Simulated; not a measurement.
# The cost of calculations on CH4BFN2

CH4BFN2 (SMILES FB1NCN1) has 9 atoms, and is taken here as neutral and with spin multiplicity 1. A geometry optimisation at the PBE0-D4/def2-TZVP level (179 basis functions) finished in 37 s, on 2 threads of an Arm Neoverse V1. Every run below took under a minute.

Neighbour distances at the start include: B–F 1.34 Å, C–N 1.47 Å, B–N 1.44 Å, N–H 1.02 Å. Geometry optimisation, computed with an electronic-structure code. Settings: def2-TZVP (179 functions). PBE0-D4 took 37 s on 2 threads of an Arm Neoverse V1. Result: energy −274.62024 hartree, dipole 2.19 D.

Neighbour distances at the start include: B–F 1.49 Å, C–N 1.33 to 1.42 Å, B–N 1.55 to 1.57 Å, N–H 1.05 to 1.10 Å. Geometry optimisation, run with an electronic-structure code. Settings: def2-SVP (90 functions). PBE-D4 took 15 s on 2 threads of an Arm Neoverse V1. Result: energy −274.28843 hartree, dipole 2.13 D.

The PBE0-D4/def2-TZVP run was launched with `dft run in.yaml --threads 2 --pin off --events-out ev --progress --plain --max-ram 4352MiB`.

Each time is the wall time of a single run on a host shared with other jobs, which makes it rough. The times of the program are those of a development build of December 2026. Unless noted, its times include a search for a lower state from other starts. The results hold for the settings shown, and need not be converged.
